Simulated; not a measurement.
# LaFe4B at 2 levels of theory: results, times and hardware

The system is a crystal of composition LaFe4B. A relaxation of cell and atoms at the r²SCAN level (12 atoms, 9×9×6 k mesh) finished in 2.5 min, on 8 threads of an Arm Neoverse V2. Every run below took under five minutes.

Starting cell: 12 atoms, space group P6/mmm, edges of 5.143, 5.143 and 7.123 Å, angles of 90°, 90° and 120°, 13.60 Å³ per atom. Relaxation of cell and atoms, run with an electronic-structure code. Further output: populations. Settings: plane waves to 500 eV with PAW; a 9×9×6 k mesh; spin-polarised. r²SCAN took 2.5 min on 8 threads of an Arm Neoverse V2. Result: relaxed volume 14.01 Å³/atom, no gap, net moment 17.30 μB.

Starting cell: 12 atoms, space group P6/mmm, edges of 5.031, 5.031 and 7.011 Å, angles of 90°, 90° and 120°, 12.81 Å³ per atom. Relaxation of cell and atoms, run with an electronic-structure code. Further output: populations. Settings: plane waves to 420 eV with PAW; a 9×9×6 k mesh; spin-polarised. PBEsol took 99 s on 8 threads of an Arm Neoverse V1. Result: relaxed volume 13.08 Å³/atom, no gap, net moment 14.73 μB.

The r²SCAN run was launched with `dft run input.yaml --threads 8 --pin off --max-ram 14336MiB --backend cpu --events-out ev --progress --plain --runs-dir out`.

Each time is the wall time of a single run on a shared host, where other jobs can slow it. The program was a development build of December 2026, and later builds may differ in speed. Some runs may not have reached the lowest state. The results hold for the settings shown, and need not be converged.
